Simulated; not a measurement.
# Si2NH5O2 at 11 levels of theory: results, times and hardware

Si2NH5O2 has 10 atoms, and is taken here as neutral and with spin multiplicity 1. A run at the CCSD(T)/def2-TZVPP level (247 basis functions) finished in 46 s, on 4 threads of an AMD EPYC 9R45 (Zen 5). Every run below took under a minute.

Neighbour distances include: Si–Si 2.44 Å, Si–O 1.63 to 1.67 Å, Si–N 1.73 Å, Si–H 1.47 to 1.49 Å. Single points, run with an electronic-structure code. Hardware for each run: 4 threads of an AMD EPYC 9R45 (Zen 5).

| Method | Basis | Energy (hartree) | Correlation energy (hartree) | HOMO–LUMO gap (eV) | Dipole (D) | Wall time | Notes |
| --- | --- | --- | --- | --- | --- | --- | --- |
| LDA | def2-TZVPP (247 functions) | −783.63995 | – | 5.40 | – | 0.65 s |  |
| revPBE-D4 | def2-TZVPP (247 functions) | −787.31409 | – | 5.56 | – | 0.95 s |  |
| B97M-V | def2-TZVPP (247 functions) | −787.28978 | – | 6.14 | – | 3.4 s |  |
| r²SCAN-D4 | def2-TZVPP (247 functions) | −787.34127 | – | 6.23 | 2.39 | 1.9 s | also forces |
| BHLYP-D4 | def2-TZVPP (247 functions) | −787.40525 | – | 9.93 | – | 1.4 s |  |
| HSE06-D4 | def2-TZVPP (247 functions) | −787.00600 | – | 7.00 | – | 1.6 s |  |
| PBE0-D4 | def2-TZVPP (247 functions) | −787.02892 | – | 7.78 | – | 1.4 s |  |
| B2PLYP | def2-TZVPP (247 functions) | −787.11814 | – | – | – | 2.4 s | 13 frozen orbitals |
| MP2 | def2-QZVPP (461 functions) | −786.28349 | −0.98623 | – | – | 9.0 s | 13 frozen orbitals |
| RPA@PBE | def2-TZVPP (247 functions) | −786.66073 | −1.46159 | – | – | 2.5 s | 13 frozen orbitals |
| CCSD(T) | def2-TZVPP (247 functions) | −786.24415 | −0.97640 | – | – | 46 s | 13 frozen orbitals |

On like hardware and at like settings, B2PLYP/def2-TZVPP took about 0.72 times as long as B97M-V/def2-TZVPP, RPA@PBE/def2-TZVPP about 0.73 times and CCSD(T)/def2-TZVPP about 14 times. A ratio under one can come from fewer iterations or a quieter host. No ratio to B97M-V/def2-TZVPP is drawn for MP2/def2-QZVPP, since the runs differ in settings.

The CCSD(T)/def2-TZVPP run was launched with `dft run in.yaml --threads 4 --pin off --events-out ev --progress --plain --max-ram 10444MiB`.

Times are wall-clock times, each measured once on a host shared with other jobs, which makes it rough. The times of the program are those of a development build of December 2026. Unless noted, its times include a search for a lower state from other starts. Results belong to these settings; their convergence is not shown here.
